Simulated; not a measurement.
# The cost of calculations on KCl2

KCl2 has 3 atoms, and is taken here with a charge of +1 and with spin multiplicity 1. A run at the CCSD(T)/def2-TZVPPD level (138 basis functions) took 5.5 s, on 2 threads of an Arm Neoverse V2. Every run below took under ten seconds.

Neighbour distances: K–Cl 3.29 Å, Cl–Cl 1.99 Å. Single points, run with an electronic-structure code. Each one ran with 2 threads of an Arm Neoverse V2.

| Method | Basis | Energy (hartree) | Correlation energy (hartree) | Wall time | Notes |
| --- | --- | --- | --- | --- | --- |
| PBE-D4 | def2-TZVPPD (138 functions) | −1519.56316 | – | 1.6 s |  |
| revPBE-D4 | def2-TZVPPD (138 functions) | −1519.89074 | – | 1.4 s |  |
| B97M-V | def2-TZVPPD (138 functions) | −1519.75727 | – | 5.5 s |  |
| r²SCAN-D4 | def2-TZVPPD (138 functions) | −1520.05485 | – | 3.0 s |  |
| HF | STO-3G (31 functions) | −1502.13381 | – | 0.10 s |  |
| B3LYP-D4 | def2-TZVPPD (138 functions) | −1520.19643 | – | 2.4 s |  |
| HSE06-D4 | def2-TZVPPD (138 functions) | −1519.65735 | – | 1.9 s |  |
| ωB97M-V | def2-TZVPPD (138 functions) | −1520.08340 | – | 7.0 s |  |
| B2PLYP | def2-TZVPPD (138 functions) | −1519.74455 | – | 3.7 s | 15 frozen orbitals |
| MP2 | def2-QZVPPD (228 functions) | −1518.65616 | −0.62218 | 4.2 s | 15 frozen orbitals |
| CCSD(T) | def2-TZVPPD (138 functions) | −1518.59802 | −0.60070 | 5.5 s | 15 frozen orbitals |

With matching settings and hardware, ωB97M-V/def2-TZVPPD took about 4.5 times as long as PBE-D4/def2-TZVPPD, B2PLYP/def2-TZVPPD about 2.4 times and CCSD(T)/def2-TZVPPD about 3.5 times. No ratio to PBE-D4/def2-TZVPPD is drawn for MP2/def2-QZVPPD, since the runs differ in settings.

The CCSD(T)/def2-TZVPPD run was launched with `dft run in.yaml --threads 2 --pin off --events-out ev --progress --plain --max-ram 5222MiB`.

Times are wall-clock times, each measured once on a host shared with other jobs, which makes it rough. The times of the program are those of a development build of December 2026. Unless noted, its times include a search for a lower state from other starts. The results hold for the settings shown, and need not be converged.
